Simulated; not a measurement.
Timings for CH6GaSi2: HF and r²SCAN

CH6GaSi2 has 10 atoms, and is taken here with a charge of +1 and with spin multiplicity 1. A run at the r²SCAN-D4/def2-SVP level (112 basis functions) needed 8.4 s, on 2 threads of an AMD EPYC (Zen 3).

Neighbour distances include: Ga–C 2.31 Å, Si–Si 2.36 Å, Si–C 1.87 Å, Si–H 1.47 Å. Single points, computed with an electronic-structure code. Each run used 2 threads of an AMD EPYC (Zen 3).

Method     Basis                     Energy (hartree)  Wall time  Notes
r²SCAN-D4  def2-SVP (112 functions)  −2544.68636       8.4 s      no search from other starts
HF         STO-3G (47 functions)     −2512.71501       19 s

No cost ratio is given, since the runs differ in settings. A busy host probably lengthened the run of HF/STO-3G.

The r²SCAN-D4/def2-SVP run was launched with:
    dft run input.yaml --threads 2 --pin off --max-ram 4350MiB --events-out events.jsonl --progress --plain --runs-dir runs

Times are wall-clock times, each measured once on a host shared with other jobs, which makes it rough. The program was a development build of December 2026, and later builds may differ in speed. Unless noted, its times include a search for a lower state from other starts. Results belong to these settings; their convergence is not shown here.
